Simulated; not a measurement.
# How long does r²SCAN take for ZnSiNH5S?

ZnSiNH5S (SMILES N[SiH2][Zn][SH]) has 9 atoms, and is taken here as neutral and with spin multiplicity 1. A run at the r²SCAN-D4/def2-SVP level (106 basis functions) needed 2.2 s, on 2 threads of an Arm Neoverse V1. Every run below took under ten seconds.

Neighbour distances include: Zn–S 2.34 Å, Zn–Si 2.42 Å, Si–N 1.73 Å, S–H 1.32 Å. Single points, computed with an electronic-structure code. Each run used 2 threads of an Arm Neoverse V1.
- r²SCAN-D4 (def2-SVP, 106 functions; no search from other starts): 2.2 s; energy −2524.26010 hartree
- HF (STO-3G, 46 functions): 1.5 s; energy −2492.71257 hartree

No cost ratio is given, since the runs differ in settings.

The r²SCAN-D4/def2-SVP run was launched with `dft run input.yaml --threads 2 --pin off --max-ram 4350MiB --events-out events.jsonl --progress --plain --runs-dir runs`.

Each time is the wall time of a single run on a host shared with other jobs, which makes it rough. The times of the program are those of a development build of December 2026. Unless noted, its times include a search for a lower state from other starts. Results belong to these settings; their convergence is not shown here.
